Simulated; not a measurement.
# The cost of calculations on Ta7AlO19

The system is a supercell of composition Ta7AlO19 with a charge of +1 per cell. A run at the HSE06 level (27 atoms, 1×1×1 shifted k mesh) needed 92 s, on 8 threads of an Intel Xeon Platinum 8259CL (Cascade Lake), building on an earlier run.

Cell: 27 atoms, edges of 12.505, 6.727 and 13.272 Å, angles of 68.6°, 30.1° and 81.3°, 18.07 Å³ per atom. Single points with forces, computed with an electronic-structure code. Settings: a 1×1×1 shifted k mesh; spin-polarised; total moment held.

| Method | Basis | Gap (eV) | Largest force (eV/Å) | Net moment (μB) | Wall time | Hardware | Notes |
| --- | --- | --- | --- | --- | --- | --- | --- |
| PBEsol | PAW (an earlier set), 550 eV | 0.50 | 0.028 | 1.00 | 4.0 s | 1 × NVIDIA H100 + 2 threads, AMD EPYC 7R13 (Zen 3) |  |
| r²SCAN | PAW (an earlier set), 500 eV | 0.59 | 0.258 | 1.00 | 6.0 s | 1 × NVIDIA H100 + 2 threads, AMD EPYC 7R13 (Zen 3) |  |
| HSE06 | PAW (an earlier set), 420 eV | 1.17 | 0.865 | 1.00 | 92 s | 8 threads, Intel Xeon Platinum 8259CL (Cascade Lake) | started from an earlier run; also populations, field gradients and analysis of states |
| HSE06 | PAW (an earlier set), 420 eV | 1.17 | 0.865 | 1.00 | 42 s | 1 × NVIDIA H100 + 2 threads, AMD EPYC 7R13 (Zen 3) | started from an earlier run; also populations, field gradients and analysis of states |

No ratio to PBEsol is drawn for r²SCAN, HSE06 (CPU) or HSE06 (GPU), since the runs differ in hardware or settings. At one k point in this cell, the results of HSE06 (CPU) and HSE06 (GPU) may be off.

The HSE06 (CPU) run was launched with `dft run input.yaml --threads 8 --pin off --max-ram 19783MiB --backend cpu --events-out ev --progress --plain --runs-dir out`.

Times are wall-clock times, each measured once on a host shared with other jobs, which makes it rough. Other jobs may have used the GPU too. The times of the program are those of a development build of December 2026. With spin, its times can include a search for a lower state. Gaps lie between the cell's highest filled and lowest empty level on the k mesh. The 1×1×1 mesh is coarse, and a denser one would cost more. Results belong to these settings; their convergence is not shown here.
